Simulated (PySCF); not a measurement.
Timings for C3H11LuO4: TPSS and CAM-B3LYP

C3H11LuO4 has 19 atoms, and is taken here as neutral and with spin multiplicity 1. A run at the CAM-B3LYP level (186 basis functions) took 20 s in PySCF, on 4 threads of an Arm Neoverse V1, building on an earlier run. Every run below took under a minute.

Neighbour distances: Lu–O 2.01 to 2.36 Å, C–O 1.37 Å, O–H 0.97 Å, C–H 1.11 Å. Single points with forces, computed with PySCF 2.14.0. Settings: Lu lcecp-1-SVP with ECP60, O def2-SVP, C def2-SVP, H def2-SVP (186 functions); density fitting; 14 f electrons in the core, outside the multiplicity; started from an earlier run. Hardware for each run: 4 threads of an Arm Neoverse V1.

Method     Energy (hartree)  HOMO–LUMO gap (eV)  Dipole (D)  Wall time
TPSS       −461.75361        4.00                4.48        25 s
CAM-B3LYP  −461.50455        8.12                4.56        20 s

No ratio is drawn from the two times, because of a start from an earlier run.

The CAM-B3LYP run was launched with:
    OMP_NUM_THREADS=4 python run.py

Times are wall-clock times, each measured once on a shared host, where other jobs can slow it. Results belong to these settings; their convergence is not shown here.
